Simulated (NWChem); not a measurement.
# The cost of calculations on B2H2OClF

B2H2OClF (SMILES BOB(F)Cl) has 7 atoms, and is taken here as neutral and with spin multiplicity 1. A run at the B3LYP/6-311+G** level (130 basis functions) took 36 s in NWChem, on 1 thread of an AMD EPYC 9R14 (Zen 4). Every run below took under a minute.

Neighbour distances: B–Cl 1.74 Å, B–F 1.34 Å, B–O 1.30 to 1.31 Å, B–H 1.17 Å. Single points with forces, computed with NWChem 7.3.0. Each one ran with 1 thread of an AMD EPYC 9R14 (Zen 4).

| Method | Basis | Energy (hartree) | HOMO–LUMO gap (eV) | Dipole (D) | Wall time |
| --- | --- | --- | --- | --- | --- |
| HF | 3-21G (53 functions) | −681.09845 | 15.63 | 1.92 | 2.7 s |
| B3LYP | 6-311+G** (130 functions) | −686.44449 | 7.42 | 1.34 | 36 s |

No cost ratio is given, since the runs differ in settings.

The B3LYP/6-311+G** run was launched with `python run.py`.

Each time is the wall time of a single run on a host shared with other jobs, which makes it rough. Results belong to these settings; their convergence is not shown here.
